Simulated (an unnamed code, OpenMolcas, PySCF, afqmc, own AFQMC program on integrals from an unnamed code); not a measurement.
# How long does CCSD(T) take for NH3?

NH3 has 4 atoms, and is taken here with a charge of +1 and with spin multiplicity 4, which need not be its ground state. A run at the CCSD(T)/def2-QZVPP level (147 basis functions) finished in 31 s in the unnamed code, on 4 threads of an Arm Neoverse V2.

Neighbour distances: N–H 1.02 Å. The geometry need not be a minimum. Single points, computed with the unnamed code.

| Method | Basis | Energy (hartree) | Correlation energy (hartree) | Wall time | Hardware | Notes |
| --- | --- | --- | --- | --- | --- | --- |
| PBE | cc-pVTZ (72 functions) | −55.60570 | – | 3.1 s | 1 thread, Intel Xeon Platinum 8259CL (Cascade Lake) | unrestricted |
| r²SCAN | cc-pVTZ (72 functions) | −55.64433 | – | 7.5 s | 1 thread, Intel Xeon Platinum 8259CL (Cascade Lake) | unrestricted |
| HF | cc-pVTZ (72 functions) | −55.38325 | – | 5.5 s | 1 thread, Intel Xeon Platinum 8259CL (Cascade Lake) | unrestricted |
| B3LYP | cc-pVTZ (72 functions) | −55.67474 | – | 3.1 s | 1 thread, Intel Xeon Platinum 8259CL (Cascade Lake) | unrestricted |
| PBE0 | cc-pVTZ (72 functions) | −55.60822 | – | 2.9 s | 1 thread, Intel Xeon Platinum 8259CL (Cascade Lake) | unrestricted |
| ωB97M-V | cc-pVTZ (72 functions) | −55.63475 | – | 12 s | 1 thread, Intel Xeon Platinum 8259CL (Cascade Lake) | unrestricted |
| B2PLYP | cc-pVTZ (72 functions) | −55.62124 | – | 3.8 s | 1 thread, Intel Xeon Platinum 8259CL (Cascade Lake) | 1 frozen orbital; unrestricted |
| MP2 | cc-pVDZ (29 functions) | −55.47696 | −0.11685 | 0.66 s | 1 thread, Intel Xeon Platinum 8259CL (Cascade Lake) | 1 frozen orbital; unrestricted; also forces |
| RPA@PBE | cc-pVTZ (72 functions) | −55.68388 | −0.31815 | 4.3 s | 1 thread, Intel Xeon Platinum 8259CL (Cascade Lake) | 1 frozen orbital; unrestricted |
| CCSD(T) | cc-pVTZ (72 functions) | −55.56155 | −0.17830 | 11 s | 1 thread, Intel Xeon Platinum 8259CL (Cascade Lake) | 1 frozen orbital; unrestricted |
| CCSD(T) | def2-QZVPP (147 functions) | −55.57668 | −0.18738 | 31 s | 4 threads, Arm Neoverse V2 | 1 frozen orbital; unrestricted |
| CCSDT | def2-SVP (29 functions) | −55.45347 | −0.14733 | 4.1 s | 1 thread, Intel Xeon Platinum 8259CL (Cascade Lake) | 1 frozen orbital; unrestricted |
| CCSDT(Q) | cc-pVDZ (29 functions) | −55.50790 | −0.14779 | 2.2 s | 1 thread, AMD EPYC 9R45 (Zen 5) | 1 frozen orbital; unrestricted |
| full CI | 6-31G (15 functions) | −55.41679 | – | 2.9 s | 1 × NVIDIA H100 + 1 thread, AMD EPYC 7R13 (Zen 3) | 1 frozen orbital; restricted open-shell |

No ratio to PBE/cc-pVTZ is drawn for the higher levels, because of different hardware or settings or searches for a lower state. The T1 diagnostic reaches 0.080, so coupled cluster is less dependable here than usual. A busy host probably lengthened the run of HF/cc-pVTZ.

The geometry is the same as above. Single point, computed with afqmc (an in-house AFQMC program). Settings: cc-pVDZ (29 functions); unrestricted; 7 correlated electrons; integrals made beforehand. AFQMC/HF (phaseless, with the HF trial state; statistical error 1.19 millihartree) on 1 thread of an AMD EPYC 9R45 (Zen 5). Result: energy −55.50584 hartree.

Another geometry was used too. Neighbour distances: N–H 1.03 Å. Single points, run with PySCF 2.14.0. Settings: SBKJC (14 functions); unrestricted; core potential. Each one ran with 1 thread of an Intel Xeon Platinum 8259CL (Cascade Lake).

| Method | Energy (hartree) | Correlation energy (hartree) |
| --- | --- | --- |
| PBE | −10.76603 | – |
| r²SCAN | −10.76151 | – |
| B3LYP | −10.77301 | – |
| B2PLYP | −10.69444 | – |
| MP2 | −10.59367 | −0.06011 |
| CISD | −10.61897 | −0.08540 |
| CCSD(T) | −10.62440 | −0.09084 |

The geometry is the same as just above. Single points, run with OpenMolcas 26.06. Settings: 3-21G (15 functions). Hardware for each run: 1 thread of an Arm Neoverse V1.

| Method | Energy (hartree) | Notes |
| --- | --- | --- |
| PBE | −55.26436 | unrestricted |
| r²SCAN | −55.29794 | unrestricted |
| HF | −55.04099 | unrestricted |
| PBE0 | −55.26691 | unrestricted |
| CCSD(T) | −55.12843 | 1 frozen orbital; restricted open-shell |

The CCSD(T)/def2-QZVPP run was launched with `dft run in.yaml --threads 4 --pin off --events-out ev --progress --plain --max-ram 9574MiB`.

Times are wall-clock times, each measured once on a host shared with other jobs, which makes it rough. Other jobs may have used the GPU too. The times of the unnamed code are those of a development build of December 2026. Unless noted, its times include a search for a lower state from other starts. The results hold for the settings shown, and need not be converged.
